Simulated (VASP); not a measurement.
# Timings for Hf8SO15: PBE and r²SCAN

The system is a supercell of composition Hf8SO15. A run at the r²SCAN level (24 atoms, 3×3×3 k mesh) took 16 min in VASP, with 1 MPI rank on an AMD EPYC 7R13 (Zen 3).

Cell: 24 atoms, edges of 7.234 Å, angles of 60°, 11.15 Å³ per atom. Single points with forces and stress, computed with VASP 6.6.1. Settings: plane waves to 520 eV with PAW (Hf_pv, O, S); a 3×3×3 k mesh; no spin polarisation.

| Method | Gap (eV) | Pressure (GPa) | Largest force (eV/Å) | Wall time | Hardware | Notes |
| --- | --- | --- | --- | --- | --- | --- |
| PBE | 3.11 | 8.1 | 0.123 | 3.3 min | 1 MPI rank, Intel Xeon Platinum 8488C (Sapphire Rapids) | also fields on a grid |
| r²SCAN | 3.56 | 2.6 | 0.237 | 16 min | 1 MPI rank, AMD EPYC 7R13 (Zen 3) | also field gradients |

No cost ratio is given, since the runs differ in hardware and settings. The gap is 0.45 eV wider with r²SCAN than with PBE. The time of r²SCAN includes a first step with PBE, which took 3.5 min.

Each step of the r²SCAN run was launched with `mpirun -np 1 vasp_std > vasp.out`.

Each time is the wall time of a single run on a host shared with other jobs, which makes it rough. Gaps lie between the cell's highest filled and lowest empty level on the k mesh. The results hold for the settings shown, and need not be converged.
